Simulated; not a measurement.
SnH5Br: results and run times by method

SnH5Br has 7 atoms, and is taken here as neutral and with spin multiplicity 1. A geometry optimisation at the PBE0/def2-SVP level (83 basis functions) needed 23 s, on 2 threads of an AMD EPYC 7R13 (Zen 3). Every run below took under a minute.

Neighbour distances at the start: Sn–H 1.71 Å, Br–H 1.47 Å. No bond of normal length joins SnH4 and HBr, which come within 1.92 Å. Geometry optimisation, computed with an electronic-structure code. Settings: def2-SVP (83 functions); core potential. PBE0 took 23 s on 2 threads of an AMD EPYC 7R13 (Zen 3). Result: energy −2790.79988 hartree, dipole 1.76 D.

Neighbour distances at the start: Sn–H 1.72 to 1.74 Å, Br–H 1.51 Å. No bond of normal length joins SnH4 and HBr, which come within 1.86 Å. Geometry optimisation, run with an electronic-structure code. Settings: def2-SVP (83 functions); core potential. PBE took 11 s on 1 thread of an Arm Neoverse V2. Result: energy −2790.69070 hartree, dipole 1.07 D.

The PBE0 run was launched with:
    dft run input.yaml --threads 2 --pin off --max-ram 3072MiB --backend cpu --events-out ev --progress --plain --runs-dir out

Times are wall-clock times, each measured once on a shared host, where other jobs can slow it. The program was a development build of December 2026, and later builds may differ in speed. Unless noted, its times include a search for a lower state from other starts. Results belong to these settings; their convergence is not shown here.
